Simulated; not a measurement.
# Timings for La3Zn: PBE and r²SCAN

The system is a crystal of composition La3Zn. A run at the r²SCAN level (4 atoms, 8×8×8 k mesh) finished in 50 s, on 1 thread of an Arm Neoverse V2.

Cell: 4 atoms, space group I4/mmm, edges of 4.875, 4.875 and 6.146 Å, angles of 113.4°, 113.4° and 90°, 30.24 Å³ per atom. Single points with forces, stress, Bader charges and fields on a grid, run with an electronic-structure code. Settings: plane waves to 500 eV with PAW; an 8×8×8 k mesh; no spin polarisation. Each run used 1 thread of an Arm Neoverse V2.

| Method | Gap (eV) | Pressure (GPa) | Wall time |
| --- | --- | --- | --- |
| PBE | none | 0.0 | 33 s |
| r²SCAN | none | −0.4 | 50 s |

No cost ratio is given, since the runs differ in settings.

Starting cell: 4 atoms, space group I4/mmm, edges of 6.056 Å, angles of 133.3°, 133.3° and 68.2°, 28.92 Å³ per atom. Relaxation at fixed volume, run with an electronic-structure code. Settings: plane waves to 500 eV with PAW; an 8×8×8 k mesh; no spin polarisation. r²SCAN-D4 took 17 s on 4 threads of an Intel Xeon at 2.6 GHz (Ice Lake). Result: no gap.

The r²SCAN run was launched with `dft run input.yaml --threads 1 --pin off --max-ram 2560MiB --backend cpu --events-out ev --progress --plain --runs-dir out`.

Times are wall-clock times, each measured once on a host shared with other jobs, which makes it rough. The program was a development build of December 2026, and later builds may differ in speed. The results hold for the settings shown, and need not be converged.
